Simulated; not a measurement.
# How long does CCSD(T) take for C3H3FOS?

C3H3FOS (SMILES O=C=CSCF) has 9 atoms, and is taken here as neutral and with spin multiplicity 1. A run at the CCSD(T)/def2-SVP level (103 basis functions) took 9.6 s, on 2 threads of an Intel Xeon at 2.7 GHz.

Neighbour distances include: C–S 1.77 to 1.81 Å, C–F 1.37 Å, C–O 1.16 Å, C–C 1.33 Å. Single points, computed with an electronic-structure code. Each one ran with 2 threads of an Intel Xeon at 2.7 GHz.

| Method | Basis | Energy (hartree) | Correlation energy (hartree) | Wall time | Notes |
| --- | --- | --- | --- | --- | --- |
| MP2 | def2-TZVPP (239 functions) | −688.38768 | −1.12070 | 6.0 s | 10 frozen orbitals |
| CCSD(T) | def2-SVP (103 functions) | −687.72214 | −0.94799 | 9.6 s | 10 frozen orbitals |

No cost ratio is given, since the runs differ in settings.

Another geometry was used too. Neighbour distances include: C–S 1.78 to 1.85 Å, C–F 1.35 Å, C–O 1.16 Å, C–C 1.30 Å. Single point, run with an electronic-structure code. Settings: def2-SVP (103 functions); no search from other starts. r²SCAN-D4 took 1.7 s on 2 threads of an Intel Xeon at 2.7 GHz. Result: energy −688.80590 hartree.

The CCSD(T)/def2-SVP run was launched with `dft run input.yaml --threads 2 --pin off --max-ram 4350MiB --events-out events.jsonl --progress --plain --runs-dir runs`.

Each time is the wall time of a single run on a shared host, where other jobs can slow it. The program was a development build of December 2026, and later builds may differ in speed. Unless noted, its times include a search for a lower state from other starts. Results belong to these settings; their convergence is not shown here.
